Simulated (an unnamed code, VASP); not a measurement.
# TiAs: results and run times by method

The system is a crystal of composition TiAs. A run at the B3LYP level (2 atoms, 4×4×5 k mesh) finished in 15 s in the unnamed code, on one NVIDIA H100 GPU and 2 threads of an AMD EPYC 7R13 (Zen 3).

Cell: 2 atoms, space group P4/mmm, edges of 3.586, 3.586 and 2.809 Å, angles of 90°, 18.07 Å³ per atom. Single points with forces and stress, run with the unnamed code. Settings: no spin polarisation.

| Method | Basis | k mesh | Gap (eV) | Pressure (GPa) | Wall time | Hardware | Notes |
| --- | --- | --- | --- | --- | --- | --- | --- |
| PBE | PAW, 420 eV | 8×8×9 | none | 5.0 | 2.1 s | 2 threads, Arm Neoverse V1 | also fields on a grid |
| r²SCAN | PAW, 500 eV | 4×4×5 | none | 5.1 | 1.0 s | 2 threads, Intel Xeon 6975P-C (Granite Rapids) | also fields on a grid |
| HF | PAW, 420 eV | 4×4×5 | none | 11.9 | 19 s | 1 × NVIDIA H100 + 2 threads, AMD EPYC 7R13 (Zen 3) |  |
| B3LYP | PAW, 420 eV | 4×4×5 | none | 8.1 | 15 s | 1 × NVIDIA H100 + 2 threads, AMD EPYC 7R13 (Zen 3) | also fields on a grid |
| HSE06 | PAW, 420 eV | 4×4×5 | none | 3.5 | 2.7 min | 2 threads, Intel Xeon Platinum 8259CL (Cascade Lake) | also bands on a path |
| PBEsol0 | PAW, 420 eV | 4×4×5 | none | 0.2 | 13 s | 1 × NVIDIA H100 + 2 threads, AMD EPYC 7R13 (Zen 3) |  |

No ratio to PBE is drawn for the higher levels, since the runs differ in hardware and settings.

The starting cell is the same as above. Relaxations of cell and atoms, computed with VASP 6.6.1. Settings: plane waves to 500 eV with PAW (As, Ti_sv); no spin polarisation. Each run used 1 MPI rank on an AMD EPYC (Zen 5).

| Method | k mesh | Relaxed volume (Å³/atom) | Gap (eV) |
| --- | --- | --- | --- |
| PBE | 8×8×9 | 19.09 | none |
| B3LYP | 4×4×5 | 19.81 | none |

Each step of the B3LYP (VASP) run was launched with `mpirun -np 1 vasp_std > vasp.out`.

Times are wall-clock times, each measured once on a host shared with other jobs, which makes it rough. Other jobs may have used the GPU too. The times of the unnamed code are those of a development build of December 2026. Results belong to these settings; their convergence is not shown here.
